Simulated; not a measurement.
# What HF and r²SCAN cost for SnGeSiH5F

SnGeSiH5F (SMILES [F][Sn]#[GeH].[SiH4]) has 9 atoms, and is taken here as neutral and with spin multiplicity 3, which need not be its ground state. A run at the r²SCAN-D4/def2-SVP level (115 basis functions) took 2.1 s, on 2 threads of an Intel Xeon 6975P-C (Granite Rapids).

Neighbour distances: Sn–Ge 2.60 Å, Sn–F 2.07 Å, Ge–H 1.66 Å, Si–H 1.46 to 1.47 Å. No bond of normal length joins SnGeHF and SiH4, which come within 3.29 Å. Single points, run with an electronic-structure code. Settings: unrestricted. Hardware for each run: 2 threads of an Intel Xeon 6975P-C (Granite Rapids).
- r²SCAN-D4 (def2-SVP, 115 functions; no search from other starts; core potential): 2.1 s; energy −2683.17822 hartree
- HF (STO-3G, 64 functions): 7.5 s; energy −8401.46081 hartree

No cost ratio is given, since the runs differ in settings.

The r²SCAN-D4/def2-SVP run was launched with `dft run input.yaml --threads 2 --pin off --max-ram 4350MiB --events-out events.jsonl --progress --plain --runs-dir runs`.

Times are wall-clock times, each measured once on a host shared with other jobs, which makes it rough. The program was a development build of December 2026, and later builds may differ in speed. Unless noted, its times include a search for a lower state from other starts. Results belong to these settings; their convergence is not shown here.
